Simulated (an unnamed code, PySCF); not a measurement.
# How long does CCSD(T) take for C5H8NOP?

C5H8NOP (SMILES C=C(C)[PH](=O)CC#N) has 16 atoms, and is taken here as neutral and with spin multiplicity 1. A run at the CCSD(T)/def2-SVP level (156 basis functions) took 54 s in the unnamed code, on 4 threads of an Arm Neoverse V1.

Neighbour distances include: P–O 1.46 Å, C–P 1.82 to 1.86 Å, C–N 1.14 Å, C–C 1.33 to 1.49 Å. NMR calculations, run with PySCF 2.14.0 (with in-house routines). Settings: density fitting. Each run used 1 thread of an Intel Xeon Platinum 8259CL (Cascade Lake).

| Method | Basis | Mean C shielding (ppm) | Mean H shielding (ppm) | HOMO–LUMO gap (eV) | Notes |
| --- | --- | --- | --- | --- | --- |
| BP86 | def2-SVP (156 functions) | 110.5 | 27.83 | 4.83 |  |
| OPBE | pcSseg-1 (183 functions) | 102.0 | 27.50 | 4.95 |  |
| PBE0 | pcSseg-1 (183 functions) | 97.0 | 27.61 | 7.30 | also field gradients |

No ratio to BP86/def2-SVP is drawn for PBE0/pcSseg-1, since the runs differ in settings.

Another geometry was used too. Neighbour distances include: P–O 1.51 Å, C–P 1.83 to 1.88 Å, C–N 1.17 Å, C–C 1.35 to 1.50 Å. Single points, computed with the unnamed code. Each one ran with 4 threads of an Arm Neoverse V1.

| Method | Basis | Energy (hartree) | Correlation energy (hartree) | Wall time | Notes |
| --- | --- | --- | --- | --- | --- |
| MP2 | def2-TZVPP (371 functions) | −665.58063 | −1.40134 | 16 s | 12 frozen orbitals |
| CCSD(T) | def2-SVP (156 functions) | −664.90758 | −1.24082 | 54 s | 12 frozen orbitals |

No ratio is drawn from the two times, since the runs differ in settings.

Another geometry was used too. Neighbour distances include: P–O 1.46 Å, C–P 1.82 to 1.85 Å, C–N 1.14 Å, C–C 1.32 to 1.49 Å. Single point, computed with the unnamed code. Settings: def2-SVP (156 functions); no search from other starts. r²SCAN-D4 took 2.4 s on 4 threads of an Arm Neoverse V1. Result: energy −666.08363 hartree.

The CCSD(T)/def2-SVP run was launched with `dft run input.yaml --threads 4 --pin off --max-ram 7830MiB --events-out events.jsonl --progress --plain --runs-dir runs`.

Times are wall-clock times, each measured once on a host shared with other jobs, which makes it rough. The times of the unnamed code are those of a development build of December 2026. Unless noted, its times include a search for a lower state from other starts. Results belong to these settings; their convergence is not shown here.
